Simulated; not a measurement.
# Timings for C6H7ClO: HF and r²SCAN

C6H7ClO (SMILES OC1=CCCC(Cl)=C1) has 15 atoms, and is taken here as neutral and with spin multiplicity 1. A run at the r²SCAN-D4/def2-SVP level (151 basis functions) needed 6.6 s, on 2 threads of an Intel Xeon at 2.5 GHz (Skylake/Cascade Lake). Every run below took under ten seconds.

Neighbour distances include: C–Cl 1.73 Å, C–O 1.37 Å, C–C 1.33 to 1.53 Å, O–H 0.96 Å. Single points, computed with an electronic-structure code. Each one ran with 2 threads of an Intel Xeon at 2.5 GHz (Skylake/Cascade Lake).

| Method | Basis | Energy (hartree) | HOMO–LUMO gap (eV) | Wall time | Notes |
| --- | --- | --- | --- | --- | --- |
| r²SCAN-D4 | def2-SVP (151 functions) | −767.66960 | 3.32 | 6.6 s | no search from other starts |
| HF | STO-3G (51 functions) | −756.88070 | – | 1.1 s |  |

No cost ratio is given, since the runs differ in settings.

The r²SCAN-D4/def2-SVP run was launched with `dft run input.yaml --threads 2 --pin off --max-ram 5220MiB --events-out events.jsonl --progress --plain --runs-dir runs`.

Times are wall-clock times, each measured once on a host shared with other jobs, which makes it rough. The times of the program are those of a development build of December 2026. Unless noted, its times include a search for a lower state from other starts. The results hold for the settings shown, and need not be converged.
